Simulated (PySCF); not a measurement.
# What OPBE and PBE0 cost for C5H9Br

C5H9Br (SMILES CBr.CC#CC) has 15 atoms, and is taken here as neutral and with spin multiplicity 1. An NMR calculation at the PBE0/pcSseg-1 level (171 basis functions) finished in 27 s in PySCF, on 1 thread of an Arm Neoverse V2. Every run below took under five minutes.

Neighbour distances: C–Br 1.93 Å, C–C 1.20 to 1.45 Å, C–H 1.09 Å. No bond of normal length joins CH3Br and C4H6, which come within 2.63 Å. NMR calculations, computed with PySCF 2.14.0 (with in-house routines). Settings: density fitting. Each one ran with 1 thread of an Arm Neoverse V2.
- OPBE (aug-cc-pVDZ, 232 functions; continuum solvent, acetonitrile): 71 s; mean C shielding 161.3 ppm, mean H shielding 29.22 ppm, HOMO–LUMO gap 5.03 eV
- PBE0 (pcSseg-1, 171 functions; also field gradients): 27 s; mean C shielding 147.1 ppm, mean H shielding 29.32 ppm, HOMO–LUMO gap 7.46 eV

No cost ratio is given, since the runs differ in settings.

Each time is the wall time of a single run on a shared host, where other jobs can slow it. The results hold for the settings shown, and need not be converged.
